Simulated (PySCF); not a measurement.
# C4H10N2 at 2 levels of theory: results, times and hardware

C4H10N2 (SMILES NC1[CH-][NH2+]CC1) has 16 atoms, and is taken here as neutral and with spin multiplicity 1. A run at the M06-2X/ma-def2-SVP level (158 basis functions) took 11 s in PySCF, on 1 thread of an Intel Xeon 6975P-C (Granite Rapids). Every run below took under a minute.

Neighbour distances: C–N 1.47 to 1.51 Å, C–C 1.51 to 1.56 Å, N–H 1.02 to 1.03 Å, C–H 1.10 to 1.11 Å. Single points, run with PySCF 2.14.0 (with in-house routines). Settings: density fitting. Hardware for each run: 1 thread of an Intel Xeon 6975P-C (Granite Rapids).
- HF (6-31G, 74 functions): 0.48 s; energy −265.95011 hartree, HOMO–LUMO gap 11.95 eV, dipole 3.75 D
- M06-2X (ma-def2-SVP, 158 functions): 11 s; energy −267.52616 hartree, HOMO–LUMO gap 5.62 eV, dipole 3.86 D

No ratio is drawn from the two times, since the runs differ in settings.

Times are wall-clock times, each measured once on a shared host, where other jobs can slow it. Results belong to these settings; their convergence is not shown here.
